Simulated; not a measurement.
The cost of calculations on ZrF4

ZrF4 has 5 atoms, and is taken here with a charge of +1 and with spin multiplicity 2. A run at the PBE0-D4/def2-TZVP level (164 basis functions) needed 13 s, on 4 threads of an Arm Neoverse V1, building on an earlier run.

Neighbour distances: Zr–F 1.91 Å. Single points, computed with an electronic-structure code. Settings: def2-TZVP (164 functions); unrestricted; no search from other starts; core potential; started from an earlier run. Hardware for each run: 4 threads of an Arm Neoverse V1.

Method     Energy (hartree)  Wall time
PBE-D4     −446.10907        7.5 s
r²SCAN-D4  −446.31503        19 s
PBE0-D4    −446.02922        13 s

No ratio to PBE-D4 is drawn for r²SCAN-D4 or PBE0-D4, because of a start from an earlier run.

The PBE0-D4 run was launched with:
    dft run in.yaml --threads 4 --pin off --events-out ev --progress --plain --max-ram 3916MiB

Times are wall-clock times, each measured once on a shared host, where other jobs can slow it. The times of the program are those of a development build of December 2026. The results hold for the settings shown, and need not be converged.
